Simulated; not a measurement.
# The cost of calculations on C4H5FO

C4H5FO (SMILES C=CC1(F)CO1) has 11 atoms, and is taken here as neutral and with spin multiplicity 1. A run at the CCSD(T)/def2-SVP level (109 basis functions) took 26 s, on 2 threads of an Intel Xeon at 2.5 GHz (Skylake/Cascade Lake). Every run below took under a minute.

Neighbour distances: C–F 1.37 Å, C–O 1.40 to 1.44 Å, C–C 1.34 to 1.48 Å, C–H 1.10 to 1.11 Å. Single points, computed with an electronic-structure code. Hardware for each run: 2 threads of an Intel Xeon at 2.5 GHz (Skylake/Cascade Lake).
- MP2 (def2-TZVPP, 256 functions; 6 frozen orbitals): 19 s; energy −329.87190 hartree, correlation energy −1.12724 hartree
- CCSD(T) (def2-SVP, 109 functions; 6 frozen orbitals): 26 s; energy −329.32481 hartree, correlation energy −0.96955 hartree

No ratio is drawn from the two times, since the runs differ in settings.

Another geometry was used too. Neighbour distances: C–F 1.37 Å, C–O 1.37 to 1.41 Å, C–C 1.32 to 1.48 Å, C–H 1.08 Å. Single point, run with an electronic-structure code. Settings: def2-SVP (109 functions); no search from other starts. r²SCAN-D4 took 3.9 s on 2 threads of an Intel Xeon at 2.5 GHz (Skylake/Cascade Lake). Result: energy −330.00665 hartree, HOMO–LUMO gap 5.58 eV.

The CCSD(T)/def2-SVP run was launched with `dft run input.yaml --threads 2 --pin off --max-ram 5220MiB --events-out events.jsonl --progress --plain --runs-dir runs`.

Each time is the wall time of a single run on a host shared with other jobs, which makes it rough. The times of the program are those of a development build of December 2026. Unless noted, its times include a search for a lower state from other starts. The results hold for the settings shown, and need not be converged.
